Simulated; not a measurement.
# LiGaH at 10 levels of theory: results, times and hardware

LiGaH has 3 atoms, and is taken here with a charge of +1 and with spin multiplicity 3, which need not be its ground state. A run at the CCSD(T)/def2-QZVPP level (154 basis functions) took 28 s, on 1 thread of an Arm Neoverse V2. Every run below took under a minute.

Neighbour distances: Li–Ga 2.35 Å, Ga–H 1.57 Å. Single points, run with an electronic-structure code. Settings: def2-QZVPP (154 functions). Each run used 1 thread of an Arm Neoverse V2.

| Method | Energy (hartree) | Correlation energy (hartree) | Wall time | Notes |
| --- | --- | --- | --- | --- |
| BLYP | −1932.74730 | – | 7.5 s | unrestricted |
| PBE | −1932.35826 | – | 6.0 s | unrestricted |
| B97M-V | −1932.32082 | – | 21 s | unrestricted |
| r²SCAN | −1932.65917 | – | 14 s | unrestricted |
| HF | −1931.02634 | – | 3.9 s | unrestricted |
| B3LYP | −1932.73212 | – | 9.0 s | unrestricted |
| PBE0 | −1932.39988 | – | 6.0 s | unrestricted |
| ωB97M-V | −1932.55179 | – | 22 s | unrestricted |
| B2PLYP | −1932.24030 | – | 10 s | 15 frozen orbitals; unrestricted |
| CCSD(T) | −1931.08412 | −0.06096 | 28 s | 15 frozen orbitals; restricted open-shell |

No ratio to PBE is drawn for the higher levels, because of different settings or searches for a lower state. The T1 diagnostic reaches 0.046, so coupled cluster is less dependable here than usual.

The CCSD(T) run was launched with `dft run in.yaml --threads 1 --pin off --events-out ev --progress --plain --max-ram 2393MiB`.

Times are wall-clock times, each measured once on a host shared with other jobs, which makes it rough. The times of the program are those of a development build of December 2026. Unless noted, its times include a search for a lower state from other starts. Results belong to these settings; their convergence is not shown here.
